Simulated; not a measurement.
# How long does RPA@PBE take for BGe2H?

BGe2H has 4 atoms, and is taken here as neutral and with spin multiplicity 3, which need not be its ground state. A run at the RPA@PBE/cc-pVDZ level (73 basis functions) finished in 32 s, on 1 thread of an Arm Neoverse V1.

Neighbour distances: B–Ge 1.93 Å, B–H 1.20 Å. Single points, computed with an electronic-structure code. Settings: cc-pVDZ (73 functions); unrestricted. Each run used 1 thread of an Arm Neoverse V1.

| Method | Energy (hartree) | Correlation energy (hartree) | Wall time | Notes |
| --- | --- | --- | --- | --- |
| PBE | −4178.62503 | – | 27 s |  |
| r²SCAN | −4179.24647 | – | 77 s |  |
| HF | −4175.83219 | – | 23 s |  |
| B3LYP | −4179.38145 | – | 17 s |  |
| PBE0 | −4178.72414 | – | 13 s |  |
| ωB97M-V | −4179.03398 | – | 78 s |  |
| B2PLYP | −4178.41287 | – | 28 s | 29 frozen orbitals |
| MP2 | −4176.02379 | −0.19160 | 7.5 s | 29 frozen orbitals; no search from other starts |
| RPA@PBE | −4176.20228 | −0.43159 | 32 s | 29 frozen orbitals |

No ratio to PBE is drawn for the higher levels, because of different settings or searches for a lower state. ⟨S²⟩ of the unrestricted determinant reaches 2.41, against 2.00 for a pure spin state.

The RPA@PBE run was launched with `dft run in.yaml --threads 1 --pin off --events-out ev --progress --plain --max-ram 2393MiB`.

Times are wall-clock times, each measured once on a shared host, where other jobs can slow it. The program was a development build of December 2026, and later builds may differ in speed. Unless noted, its times include a search for a lower state from other starts. Results belong to these settings; their convergence is not shown here.
